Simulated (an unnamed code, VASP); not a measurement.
# TiSe2: results and run times by method

The system is a crystal of composition TiSe2. A relaxation of cell and atoms at the HSE06 level (3 atoms, 5×5×3 k mesh) finished in 5.0 min in the unnamed code, on 2 threads of an Arm Neoverse V1.

Starting cell: 3 atoms, space group P-3m1, edges of 3.536, 3.536 and 6.004 Å, angles of 90°, 90° and 120°, 21.67 Å³ per atom. Relaxations of cell and atoms, computed with the unnamed code. Settings: no spin polarisation.

| Method | Basis | k mesh | Relaxed volume (Å³/atom) | Gap (eV) | Wall time | Hardware | Notes |
| --- | --- | --- | --- | --- | --- | --- | --- |
| PBE | PAW, 420 eV | 9×9×5 | 24.40 | none | 2.0 min | 2 threads, Intel Xeon at 2.5 GHz (Skylake/Cascade Lake) |  |
| revPBE | PAW, 420 eV | 9×9×5 | 31.40 | none | 3.4 min | 2 threads, Intel Xeon at 2.5 GHz (Skylake/Cascade Lake) |  |
| r²SCAN-D4 | PAW, 500 eV | 9×9×5 | 22.30 | none | 19 s | 2 threads, Intel Xeon 6975P-C (Granite Rapids) | also fields on a grid |
| HSE06 | PAW, 420 eV | 5×5×3 | 24.58 | 0.19 | 5.0 min | 2 threads, Arm Neoverse V1 | also fields on a grid |

No ratio to PBE is drawn for r²SCAN-D4 or HSE06, since the runs differ in hardware and settings.

The cell is the same as at the start above. Single points with forces and stress, run with VASP 6.6.1. Settings: no spin polarisation. Each one ran with 1 MPI rank on an Intel Xeon Platinum 8375C (Ice Lake).

| Method | Basis | k mesh | Gap (eV) | Pressure (GPa) | Largest force (eV/Å) | Notes |
| --- | --- | --- | --- | --- | --- | --- |
| PBE | PAW (Se, Ti_sv), 500 eV | 3×3×2 | none | 2.1 | 0.095 | also fields on a grid |
| r²SCAN+U | PAW (Se, Ti_sv), 550 eV | 6×6×4 | 0.21 | 5.7 | 0.099 | U = 5 eV on Ti; also fields on a grid |
| PBE0 | PAW (Se, Ti_sv), 400 eV | 3×3×2 shifted | 1.04 | 1.7 | 0.498 |  |

The cell is the same as above. Single points with forces and stress, computed with the unnamed code. Settings: plane waves to 420 eV with PAW; no spin polarisation.

| Method | k mesh | Gap (eV) | Pressure (GPa) | Largest force (eV/Å) | Wall time | Hardware | Notes |
| --- | --- | --- | --- | --- | --- | --- | --- |
| PBE | 4×4×2 | none | 1.4 | 0.184 | 0.69 s | 2 threads, Arm Neoverse V1 |  |
| HF | 5×5×3 | 5.79 | 8.4 | 0.614 | 4.2 min | 2 threads, Arm Neoverse V1 | also bands on a path |
| PBE0 | 6×6×4 | 0.46 | 0.4 | 0.352 | 69 s | 1 × NVIDIA H100 + 2 threads, AMD EPYC 7R13 (Zen 3) | also fields on a grid |

No ratio to PBE is drawn for PBE0, since the runs differ in hardware and settings.

The HSE06 run was launched with `dft run input.yaml --threads 2 --pin off --max-ram 5632MiB --backend cpu --events-out ev --progress --plain --runs-dir out`.

Times are wall-clock times, each measured once on a shared host, where other jobs can slow it. Other jobs may have used the GPU too. The times of the unnamed code are those of a development build of December 2026. Gaps are read on the k mesh, which can miss the band edges. The 3×3×2 and 4×4×2 meshes are coarse, and a denser one would cost more. Results belong to these settings; their convergence is not shown here.
